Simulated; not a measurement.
# The cost of calculations on Al3As4

Al3As4 has 7 atoms, and is taken here with a charge of +1 and with spin multiplicity 1. A run at the PBE0-D4/def2-TZVP level (303 basis functions) needed 24 s, on 4 threads of an Arm Neoverse V1.

Neighbour distances: As–As 2.53 Å, Al–As 2.42 to 2.89 Å, Al–Al 2.69 to 2.80 Å. Single points, computed with an electronic-structure code. Settings: def2-TZVP (303 functions); no search from other starts. Each one ran with 4 threads of an Arm Neoverse V1.

| Method | Energy (hartree) | HOMO–LUMO gap (eV) | Wall time | Notes |
| --- | --- | --- | --- | --- |
| PBE-D4 | −9669.04968 | 0.87 | 8.5 s | started from an earlier run |
| PBE0-D4 | −9669.35178 | 2.24 | 24 s |  |
| ωB97X-V | −9669.76317 | 5.81 | 52 s | started from an earlier run |

No ratio to PBE-D4 is drawn for PBE0-D4 or ωB97X-V, because of different settings or a start from an earlier run.

The PBE0-D4 run was launched with `dft run in.yaml --threads 4 --pin off --events-out ev --progress --plain --max-ram 6963MiB`.

Each time is the wall time of a single run on a shared host, where other jobs can slow it. The times of the program are those of a development build of December 2026. Results belong to these settings; their convergence is not shown here.
